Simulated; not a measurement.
# AlSi2H4OCl at 4 levels of theory: results, times and hardware

AlSi2H4OCl has 9 atoms, and is taken here as neutral and with spin multiplicity 1. A run at the CCSD(T)/def2-SVP level (106 basis functions) needed 7.2 s, on 2 threads of an Arm Neoverse V1.

Neighbour distances include: Al–Cl 2.11 Å, Si–Si 2.38 Å, Al–Si 2.44 to 2.75 Å, Si–O 1.69 Å. Single points, run with an electronic-structure code. Each one ran with 2 threads of an Arm Neoverse V1.

| Method | Basis | Energy (hartree) | Correlation energy (hartree) | HOMO–LUMO gap (eV) | Dipole (D) | Wall time | Notes |
| --- | --- | --- | --- | --- | --- | --- | --- |
| PBE0 | def2-TZVPD (251 functions) | −1358.88149 | – | 5.60 | 1.81 | 16 s | also forces |
| MP2 | def2-TZVPP (255 functions) | −1357.43816 | −0.73167 | – | – | 8.1 s | 21 frozen orbitals |
| CCSD(T) | def2-SVP (106 functions) | −1356.79003 | −0.63186 | – | – | 7.2 s | 21 frozen orbitals |

No ratio to PBE0/def2-TZVPD is drawn for MP2/def2-TZVPP or CCSD(T)/def2-SVP, since the runs differ in settings.

Another geometry was used too. Neighbour distances include: Al–Cl 2.03 Å, Si–Si 2.35 Å, Al–Si 2.45 to 2.79 Å, Si–O 1.65 Å. Single point, computed with an electronic-structure code. Settings: def2-SVP (106 functions); no search from other starts. r²SCAN-D4 took 2.9 s on 2 threads of an Arm Neoverse V1. Result: energy −1358.77995 hartree.

The CCSD(T)/def2-SVP run was launched with `dft run input.yaml --threads 2 --pin off --max-ram 4350MiB --events-out events.jsonl --progress --plain --runs-dir runs`.

Each time is the wall time of a single run on a shared host, where other jobs can slow it. The program was a development build of December 2026, and later builds may differ in speed. Unless noted, its times include a search for a lower state from other starts. Results belong to these settings; their convergence is not shown here.
